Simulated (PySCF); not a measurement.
# How long does CCSD(T) take for CH7OSi?

CH7OSi has 10 atoms, and is taken here as neutral and with spin multiplicity 2. A run at the CCSD(T)/def2-TZVP level (141 basis functions) took 4.1 min in PySCF, on 8 threads of an AMD EPYC 7R43 (Zen 3). Every run below took under five minutes.

Neighbour distances include: Si–O 1.79 Å, Si–C 1.86 Å, Si–H 1.48 Å, O–H 1.00 to 1.11 Å. The geometry comes from a search for a transition state. Single points, run with PySCF 2.14.0. Settings: unrestricted; density fitting. Each run used 8 threads of an AMD EPYC 7R43 (Zen 3).

| Method | Basis | Energy (hartree) | Correlation energy (hartree) | Dipole (D) | Wall time | Notes |
| --- | --- | --- | --- | --- | --- | --- |
| PBE-D4 | def2-TZVPP (202 functions) | −406.72681 | – | 1.18 | 9.6 s |  |
| SVWN5 | def2-TZVPP (202 functions) | −404.90954 | – | 1.10 | 6.3 s |  |
| r²SCAN-D4 | def2-TZVPP (202 functions) | −406.92495 | – | 1.34 | 17 s |  |
| B3LYP-D4 | def2-TZVPP (202 functions) | −407.05384 | – | 1.33 | 8.1 s |  |
| PBE0-D4 | def2-TZVPP (202 functions) | −406.75935 | – | 1.32 | 64 s |  |
| ωB97M-V | def2-TZVPP (202 functions) | −406.92226 | – | 1.47 | 31 s |  |
| PBE-QIDH | def2-TZVPP (202 functions) | −406.64957 | – | – | 41 s | 7 frozen orbitals |
| MP2 | def2-TZVPP (202 functions) | −406.27999 | −0.57666 | – | 12 s | 7 frozen orbitals |
| CCSD(T) | def2-TZVP (141 functions) | −406.31529 | −0.61600 | – | 4.1 min | 7 frozen orbitals |

On like hardware and at like settings, ωB97M-V/def2-TZVPP took about 3.2 times as long as PBE-D4/def2-TZVPP, PBE-QIDH/def2-TZVPP about 4.2 times and MP2/def2-TZVPP about 1.3 times. No ratio to PBE-D4/def2-TZVPP is drawn for CCSD(T)/def2-TZVP, since the runs differ in settings.

The CCSD(T)/def2-TZVP run was launched with `python input.py`.

Times are wall-clock times, each measured once on a host shared with other jobs, which makes it rough. The results hold for the settings shown, and need not be converged.
